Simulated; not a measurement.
# The cost of calculations on SrZn2Sn2

The system is a crystal of composition SrZn2Sn2. A run at the r²SCAN level (10 atoms, 8×8×4 k mesh) finished in 5.2 min, on 2 threads of an Arm Neoverse N1.

Cell: 10 atoms, space group P2_1/m, edges of 4.643, 4.618 and 11.331 Å, angles of 90°, 90.8° and 90°, 24.29 Å³ per atom. Single points with forces and stress, run with an electronic-structure code. Settings: no spin polarisation.

| Method | Basis | k mesh | Gap (eV) | Pressure (GPa) | Largest force (eV/Å) | Wall time | Hardware | Notes |
| --- | --- | --- | --- | --- | --- | --- | --- | --- |
| PBE | PAW, 420 eV | 4×4×2 | none | 1.6 | 0.109 | 14 s | 1 thread, Intel Xeon Platinum 8488C (Sapphire Rapids) |  |
| PBEsol | PAW, 500 eV | 8×8×4 | none | −1.3 | 0.040 | 4.0 min | 2 threads, Arm Neoverse N1 | also Bader charges and fields on a grid |
| r²SCAN | PAW, 500 eV | 8×8×4 | none | 0.1 | 0.065 | 5.2 min | 2 threads, Arm Neoverse N1 | also Bader charges and fields on a grid |

No ratio to PBE is drawn for r²SCAN, since the runs differ in hardware and settings.

The r²SCAN run was launched with `dft run input.yaml --threads 2 --pin off --max-ram 4096MiB --backend cpu --events-out ev --progress --plain --runs-dir out`.

Each time is the wall time of a single run on a shared host, where other jobs can slow it. The program was a development build of December 2026, and later builds may differ in speed. The results hold for the settings shown, and need not be converged.
